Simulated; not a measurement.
# The cost of calculations on Ge4H4O10

Ge4H4O10 has 18 atoms, and is taken here as neutral and with spin multiplicity 1. A run at the PBE0-D4/def2-SVP level (288 basis functions) needed 27 s, on 4 threads of an Intel Xeon at 2.5 GHz, building on an earlier run. Every run below took under a minute.

Neighbour distances: Ge–O 1.66 to 2.18 Å, O–O 1.47 Å, Ge–H 1.53 to 1.55 Å, O–H 0.98 Å. Single points, computed with an electronic-structure code. Settings: def2-SVP (288 functions); no search from other starts; started from an earlier run. Hardware for each run: 4 threads of an Intel Xeon at 2.5 GHz.

| Method | Energy (hartree) | HOMO–LUMO gap (eV) | Dipole (D) | Wall time | Notes |
| --- | --- | --- | --- | --- | --- |
| PBE-D4 | −9058.89953 | 2.67 | 4.46 | 15 s | also forces |
| r²SCAN-D4 | −9060.47657 | 3.14 | – | 26 s |  |
| PBE0-D4 | −9059.01838 | 5.06 | – | 27 s |  |

No ratio to PBE-D4 is drawn for r²SCAN-D4 or PBE0-D4, since the runs differ in settings.

The PBE0-D4 run was launched with `dft run in.yaml --threads 4 --pin off --events-out ev --progress --plain --max-ram 6963MiB`.

Times are wall-clock times, each measured once on a host shared with other jobs, which makes it rough. The times of the program are those of a development build of December 2026. Results belong to these settings; their convergence is not shown here.
